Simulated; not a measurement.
What PBEsol and r²SCAN cost for MoAl

The system is a crystal of composition MoAl. A relaxation of cell and atoms at the r²SCAN level (4 atoms, 6×6×6 k mesh) took 39 s, on 1 thread of an AMD EPYC 9R45 (Zen 5). Every run below took under five minutes.

Starting cell: 4 atoms, space group Cmcm, edges of 4.782, 4.782 and 3.335 Å, angles of 90°, 90° and 139.1°, 12.47 Å³ per atom. Relaxation of cell and atoms, run with an electronic-structure code. Settings: plane waves to 500 eV with PAW; a 6×6×6 k mesh; no spin polarisation. r²SCAN took 39 s on 1 thread of an AMD EPYC 9R45 (Zen 5). Result: relaxed volume 15.09 Å³/atom, no gap.

Starting cell: 4 atoms, space group Cmcm, edges of 5.233, 5.233 and 4.348 Å, angles of 90°, 90° and 149.9°, 14.94 Å³ per atom. Relaxation of cell and atoms, run with an electronic-structure code. Settings: plane waves to 420 eV with PAW; a 16×16×10 k mesh; no spin polarisation. PBEsol took 2.1 min on 1 thread of an Arm Neoverse V2. Result: relaxed volume 14.93 Å³/atom, no gap.

The r²SCAN run was launched with:
    dft run input.yaml --threads 1 --pin off --max-ram 2560MiB --backend cpu --events-out ev --progress --plain --runs-dir out

Each time is the wall time of a single run on a shared host, where other jobs can slow it. The times of the program are those of a development build of December 2026. Results belong to these settings; their convergence is not shown here.
